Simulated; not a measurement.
The cost of calculations on Fe7GaN2

The system is a crystal of composition Fe7GaN2. A run at the r²SCAN level (10 atoms, 8×8×8 k mesh) finished in 3.1 min, on 2 threads of an Arm Neoverse V1. Every run below took under five minutes.

Starting cell: 10 atoms, space group Fm-3m, edges of 5.230 Å, angles of 60°, 10.12 Å³ per atom. Relaxation of cell and atoms, run with an electronic-structure code. Further output: populations. Settings: plane waves to 420 eV with PAW; a 6×6×6 k mesh; spin-polarised. PBE took 2.1 min on 2 threads of an Arm Neoverse V1. Result: relaxed volume 10.80 Å³/atom, no gap, net moment 14.63 μB.

Another cell: 10 atoms, space group Fm-3m, edges of 5.466 Å, angles of 60°, 11.55 Å³ per atom. Single point with forces, stress and populations, run with an electronic-structure code. Settings: plane waves to 500 eV with PAW; an 8×8×8 k mesh; spin-polarised. r²SCAN took 3.1 min on 2 threads of an Arm Neoverse V1. Result: no gap, pressure −8.0 GPa, net moment 18.28 μB.

The r²SCAN run was launched with:
    dft run input.yaml --threads 2 --pin off --max-ram 3584MiB --backend cpu --events-out ev --progress --plain --runs-dir out

Each time is the wall time of a single run on a host shared with other jobs, which makes it rough. The program was a development build of December 2026, and later builds may differ in speed. With spin, its times can include a search for a lower state. Some runs may not have reached the lowest state. Results belong to these settings; their convergence is not shown here.
